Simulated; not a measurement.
The cost of calculations on Cu3PbSn2

The system is a crystal of composition Cu3PbSn2. A relaxation of cell and atoms at the r²SCAN level (12 atoms, 6×6×6 k mesh) finished in 6.7 min, on 2 threads of an Intel Xeon Platinum 8488C (Sapphire Rapids).

Starting cell: 12 atoms, space group C2/c, edges of 6.568 Å, angles of 67.2°, 19.28 Å³ per atom. Relaxation of cell and atoms, run with an electronic-structure code. Settings: plane waves to 500 eV with PAW; a 6×6×6 k mesh; no spin polarisation. r²SCAN took 6.7 min on 2 threads of an Intel Xeon Platinum 8488C (Sapphire Rapids). Result: relaxed volume 19.30 Å³/atom, no gap.

Starting cell: 12 atoms, space group C2/c, edges of 6.523 Å, angles of 67.4°, 18.93 Å³ per atom. Relaxation of cell and atoms, computed with an electronic-structure code. Settings: plane waves to 420 eV with PAW; a 6×6×6 k mesh; no spin polarisation. PBEsol took 11 min on 2 threads of an Intel Xeon at 2.5 GHz (Skylake/Cascade Lake). Result: relaxed volume 18.94 Å³/atom, no gap.

The r²SCAN run was launched with:
    dft run input.yaml --threads 2 --pin off --max-ram 5120MiB --backend cpu --events-out ev --progress --plain --runs-dir out

Each time is the wall time of a single run on a host shared with other jobs, which makes it rough. The program was a development build of December 2026, and later builds may differ in speed. Results belong to these settings; their convergence is not shown here.
